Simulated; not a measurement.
# What PBE and CCSD(T) cost for C2H4SSi

C2H4SSi has 8 atoms, and is taken here as neutral and with spin multiplicity 1. A run at the CCSD(T)/def2-TZVPP level (202 basis functions) finished in 50 s, on 2 threads of an Arm Neoverse V2. Every run below took under a minute.

Neighbour distances: Si–S 2.10 Å, C–S 1.82 Å, Si–C 1.64 Å, C–H 1.08 to 1.09 Å. Single points, computed with an electronic-structure code. Settings: def2-TZVPP (202 functions). Hardware for each run: 2 threads of an Arm Neoverse V2.
- PBE-D4: 1.9 s; energy −765.82081 hartree
- r²SCAN-D4: 4.0 s; energy −766.13382 hartree
- B3LYP-D4: 2.4 s; energy −766.28636 hartree
- PBE0-D4: 2.6 s; energy −765.87771 hartree, HOMO–LUMO gap 3.21 eV
- ωB97M-V: 8.5 s; energy −766.14822 hartree
- CCSD(T) (12 frozen orbitals): 50 s; energy −765.14477 hartree, correlation energy −0.70368 hartree

With matching settings and hardware, r²SCAN-D4 took about 2.0 times as long as PBE-D4, ωB97M-V about 4.4 times and CCSD(T) about 26 times.

The CCSD(T) run was launched with `dft run in.yaml --threads 2 --pin off --events-out ev --progress --plain --max-ram 4352MiB`.

Times are wall-clock times, each measured once on a host shared with other jobs, which makes it rough. The times of the program are those of a development build of December 2026. Unless noted, its times include a search for a lower state from other starts. Results belong to these settings; their convergence is not shown here.
